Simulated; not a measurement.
# The cost of calculations on C2H2Cl

C2H2Cl has 5 atoms, and is taken here with a charge of −1 and with spin multiplicity 1. A run at the CCSD(T)/def2-TZVPPD level (159 basis functions) needed 15 s, on 2 threads of an Arm Neoverse V2. Every run below took under a minute.

Neighbour distances: C–C 1.26 Å, C–H 1.07 to 1.26 Å. No bond of normal length joins C2H2 and Cl, which come within 1.78 Å. Single points, computed with an electronic-structure code. Settings: def2-TZVPPD (159 functions). Each run used 2 threads of an Arm Neoverse V2.

| Method | Energy (hartree) | Correlation energy (hartree) | HOMO–LUMO gap (eV) | Wall time | Notes |
| --- | --- | --- | --- | --- | --- |
| PBE-D4 | −537.31396 | – | – | 1.1 s |  |
| r²SCAN-D4 | −537.52144 | – | – | 2.3 s |  |
| B3LYP-D4 | −537.62972 | – | – | 1.4 s |  |
| PBE0-D4 | −537.34879 | – | 5.87 | 1.3 s |  |
| ωB97M-V | −537.54228 | – | – | 4.6 s |  |
| CCSD(T) | −536.93764 | −0.57758 | – | 15 s | 7 frozen orbitals |

At the same numerical settings on the same kind of machine, r²SCAN-D4 took about 2.2 times as long as PBE-D4, ωB97M-V about 4.4 times and CCSD(T) about 14 times.

The CCSD(T) run was launched with `dft run in.yaml --threads 2 --pin off --events-out ev --progress --plain --max-ram 4352MiB`.

Times are wall-clock times, each measured once on a shared host, where other jobs can slow it. The program was a development build of December 2026, and later builds may differ in speed. Unless noted, its times include a search for a lower state from other starts. Results belong to these settings; their convergence is not shown here.
